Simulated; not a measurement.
# How long does RPA@PBE take for Cd4H14Te4?

Cd4H14Te4 has 22 atoms, and is taken here as neutral and with spin multiplicity 1. A run at the RPA@PBE/def2-TZVP level (444 basis functions) took 8.0 s, on one NVIDIA H100 GPU and 2 threads of an AMD EPYC 7R13 (Zen 3), building on an earlier run. Every run below took under a minute.

Neighbour distances include: Cd–Te 2.83 to 3.17 Å, Cd–Cd 3.05 to 3.19 Å, Te–H 1.68 to 1.70 Å, Cd–H 1.69 to 1.92 Å. No bond of normal length joins Cd4H12Te4 and H2, which come within 2.40 Å. Single points, computed with an electronic-structure code. Settings: no search from other starts; core potential. Hardware for each run: one NVIDIA H100 GPU and 2 threads of an AMD EPYC 7R13 (Zen 3).

| Method | Basis | Energy (hartree) | Correlation energy (hartree) | HOMO–LUMO gap (eV) | Dipole (D) | Wall time | Notes |
| --- | --- | --- | --- | --- | --- | --- | --- |
| PBE | def2-mTZVP (318 functions) | −1751.43498 | – | – | 3.47 | 6.0 s | also forces |
| r²SCAN-D4 | def2-TZVP (444 functions) | −1752.19171 | – | 3.64 | – | 3.5 s | density fitting; started from an earlier run |
| PBE0-D4 | def2-TZVP (444 functions) | −1751.56448 | – | 4.96 | 3.74 | 5.5 s | density fitting; also forces |
| ωB97M-V | def2-TZVP (444 functions) | −1751.11444 | – | – | 3.85 | 11 s | density fitting; also forces |
| MP2 | def2-TZVP (444 functions) | −1747.54428 | −4.03620 | – | – | 6.5 s | 16 frozen orbitals; started from an earlier run |
| RPA@PBE | def2-TZVP (444 functions) | −1748.71066 | −5.37966 | – | – | 8.0 s | 16 frozen orbitals; started from an earlier run |

No ratio to PBE/def2-mTZVP is drawn for the higher levels, since the runs differ in settings.

The RPA@PBE/def2-TZVP run was launched with `dft run in.yaml --threads 2 --pin off --events-out ev --progress --plain --max-ram 32768MiB --backend cuda --devices 0, --max-vram 18GiB`.

Each time is the wall time of a single run on a shared host, where other jobs can slow it. Other jobs may have used the GPU too. The times of the program are those of a development build of December 2026. Results belong to these settings; their convergence is not shown here.
